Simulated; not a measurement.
# How long does CCSD(T) take for InSiH4SO?

InSiH4SO has 8 atoms, and is taken here as neutral and with spin multiplicity 2. A run at the CCSD(T)/def2-TZVPP level (221 basis functions) needed 7.5 s, on one NVIDIA H100 GPU and 2 threads of an AMD EPYC 7R13 (Zen 3).

Neighbour distances: In–O 2.12 Å, Si–O 1.59 Å, S–H 1.34 Å, Si–H 1.49 to 1.63 Å. No bond of normal length joins InSiH3O and HS, which come within 1.81 Å. Single points, computed with an electronic-structure code. Settings: unrestricted; core potential.

| Method | Basis | Energy (hartree) | Correlation energy (hartree) | Dipole (D) | Wall time | Hardware | Notes |
| --- | --- | --- | --- | --- | --- | --- | --- |
| LDA | def2-TZVPP (221 functions) | −952.14108 | – | – | 3.5 s | 2 threads, AMD EPYC 7R13 (Zen 3) |  |
| revPBE-D4 | def2-TZVPP (221 functions) | −955.46720 | – | – | 6.0 s | 2 threads, AMD EPYC 7R13 (Zen 3) |  |
| B97M-V | def2-TZVPP (221 functions) | −955.35233 | – | – | 21 s | 2 threads, AMD EPYC 7R13 (Zen 3) |  |
| r²SCAN-D4 | def2-TZVPP (221 functions) | −955.53331 | – | 1.03 | 14 s | 2 threads, AMD EPYC 7R13 (Zen 3) | also forces |
| BHLYP-D4 | def2-TZVPP (221 functions) | −955.44243 | – | – | 12 s | 2 threads, AMD EPYC 7R13 (Zen 3) |  |
| HSE06-D4 | def2-TZVPP (221 functions) | −955.19039 | – | – | 11 s | 2 threads, AMD EPYC 7R13 (Zen 3) |  |
| PBE0-D4 | def2-TZVPP (221 functions) | −955.20929 | – | – | 11 s | 2 threads, AMD EPYC 7R13 (Zen 3) |  |
| PBE-QIDH | def2-TZVPP (221 functions) | −954.80933 | – | – | 15 s | 2 threads, AMD EPYC 7R13 (Zen 3) | 15 frozen orbitals |
| MP2 | def2-QZVPP (399 functions) | −954.04064 | −1.04802 | – | 7.0 s | 1 × NVIDIA H100 + 2 threads, AMD EPYC 7R13 (Zen 3) | 15 frozen orbitals |
| RPA@PBE | def2-TZVPP (221 functions) | −954.20249 | −1.31054 | – | 16 s | 2 threads, AMD EPYC 7R13 (Zen 3) | 15 frozen orbitals |
| CCSD(T) | def2-TZVPP (221 functions) | −953.84541 | −0.87855 | – | 7.5 s | 1 × NVIDIA H100 + 2 threads, AMD EPYC 7R13 (Zen 3) | 15 frozen orbitals |

No ratio to LDA/def2-TZVPP is drawn for the higher levels, because of different hardware or settings or searches for a lower state.

The CCSD(T)/def2-TZVPP run was launched with `dft run in.yaml --threads 2 --pin off --events-out ev --progress --plain --max-ram 22528MiB --backend cuda --devices 0, --max-vram 18GiB`.

Each time is the wall time of a single run on a host shared with other jobs, which makes it rough. Other jobs may have used the GPU too. The program was a development build of December 2026, and later builds may differ in speed. Unless noted, its times include a search for a lower state from other starts. The results hold for the settings shown, and need not be converged.
